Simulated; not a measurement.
# Timings for CuInS2: PBEsol, HSE06 and more

The system is a periodic cell of composition CuInS2. A run at the HSE06 level (64 atoms, 1×1×1 k mesh) finished in 12 min, on 7 threads of an Arm Neoverse V2.

Cell: 64 atoms, space group I-42d, edges of 10.965, 10.965 and 11.043 Å, angles of 90°, 20.75 Å³ per atom. Single points with forces, populations and analysis of states, computed with an electronic-structure code. Settings: no spin polarisation.
- PBEsol (plane waves to 420 eV with PAW; 1×1×1 shifted mesh; symmetry off; also stress): 8.0 s on one NVIDIA GB300 GPU and 8 threads of an Arm Neoverse V2; gap 1.03 eV, largest force 0.096 eV/Å
- r²SCAN (plane waves to 500 eV with PAW; 1×1×1 shifted mesh; symmetry off): 11 s on one NVIDIA GB300 GPU and 8 threads of an Arm Neoverse V2; gap 1.32 eV, largest force 0.236 eV/Å
- HSE06 (plane waves to 420 eV with PAW; 1×1×1 mesh): 12 min on 7 threads of an Arm Neoverse V2; gap 1.20 eV, largest force 0.643 eV/Å
- HSE06 (plane waves to 420 eV with PAW; 1×1×1 shifted mesh; symmetry off): 58 s on one NVIDIA GB300 GPU and 8 threads of an Arm Neoverse V2; gap 2.14 eV, largest force 0.589 eV/Å

No ratio to PBEsol is drawn for r²SCAN, HSE06 (CPU) or HSE06 (GPU), since the runs differ in hardware or settings. From PBEsol to HSE06 (GPU) the gap goes from 1.03 to 2.14 eV.

The HSE06 (CPU) run was launched with `dft run in.yaml --threads 7 --pin off --max-ram 13300MiB --runs-dir r --events-out ev --progress --plain`.

Times are wall-clock times, each measured once on a shared host, where other jobs can slow it. Other jobs may have used the GPU too. The times of the program are those of a development build of December 2026. Gaps are read on the k mesh, which can miss the band edges. The results hold for the settings shown, and need not be converged.
